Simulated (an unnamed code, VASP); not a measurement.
# Timings for KCaCl3: PBEsol and r²SCAN

The system is a crystal of composition KCaCl3. A relaxation of cell and atoms at the r²SCAN+rVV10 level (10 atoms, 6×6×4 k mesh) needed 1.9 min in the unnamed code, on 4 threads of an Arm Neoverse N1.

Starting cell: 10 atoms, space group P6_3/mmc, edges of 7.115, 7.115 and 6.818 Å, angles of 90°, 90° and 120°, 29.89 Å³ per atom. Relaxation of cell and atoms, run with the unnamed code. Settings: plane waves to 500 eV with PAW; a 6×6×4 k mesh; no spin polarisation. r²SCAN+rVV10 took 1.9 min on 4 threads of an Arm Neoverse N1. Result: relaxed volume 29.64 Å³/atom, gap 5.14 eV.

The cell is the same as at the start above. Single point with forces and stress, computed with VASP 6.6.1. Settings: plane waves to 500 eV with PAW (Ca_sv, Cl, K_sv); a 6×6×6 k mesh; no spin polarisation; PBEsol. Result: gap 4.46 eV, pressure 0.0 GPa, largest force 0.020 eV/Å.

The r²SCAN+rVV10 run was launched with `dft run input.yaml --threads 4 --pin off --max-ram 4608MiB --backend cpu --events-out ev --progress --plain --runs-dir out`.

Each time is the wall time of a single run on a shared host, where other jobs can slow it. The unnamed code was a development build of December 2026, and later builds may differ in speed. Gaps are read on the k mesh, which can miss the band edges. The results hold for the settings shown, and need not be converged.
